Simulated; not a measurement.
# Al2Sb2 at 6 levels of theory: results, times and hardware

Al2Sb2 has 4 atoms, and is taken here as neutral and with spin multiplicity 3, which need not be its ground state. A run at the PBE0-D4/def2-TZVP level (174 basis functions) needed 5.5 s, on 4 threads of an Arm Neoverse V1, building on an earlier run.

Neighbour distances: Sb–Sb 2.92 Å, Al–Sb 2.69 Å. Single points, computed with an electronic-structure code. Settings: unrestricted; no search from other starts. Each one ran with 4 threads of an Arm Neoverse V1.
- LDA (def2-TZVP, 174 functions; core potential; started from an earlier run): 1.5 s; energy −962.62454 hartree
- PBE-D4 (def2-TZVP, 174 functions; core potential; started from an earlier run): 2.9 s; energy −965.16609 hartree
- r²SCAN-D4 (def2-TZVP, 174 functions; core potential; started from an earlier run): 9.0 s; energy −965.55982 hartree
- HF (STO-3G, 72 functions): 4.7 s; energy −12980.75164 hartree
- BHLYP-D4 (def2-TZVP, 174 functions; core potential; started from an earlier run): 7.0 s; energy −965.29634 hartree
- PBE0-D4 (def2-TZVP, 174 functions; core potential; started from an earlier run): 5.5 s; energy −965.22012 hartree

No ratio to PBE-D4/def2-TZVP is drawn for r²SCAN-D4/def2-TZVP, BHLYP-D4/def2-TZVP or PBE0-D4/def2-TZVP, because of a start from an earlier run.

The PBE0-D4/def2-TZVP run was launched with `dft run in.yaml --threads 4 --pin off --events-out ev --progress --plain --max-ram 4787MiB`.

Times are wall-clock times, each measured once on a host shared with other jobs, which makes it rough. The times of the program are those of a development build of December 2026. Results belong to these settings; their convergence is not shown here.
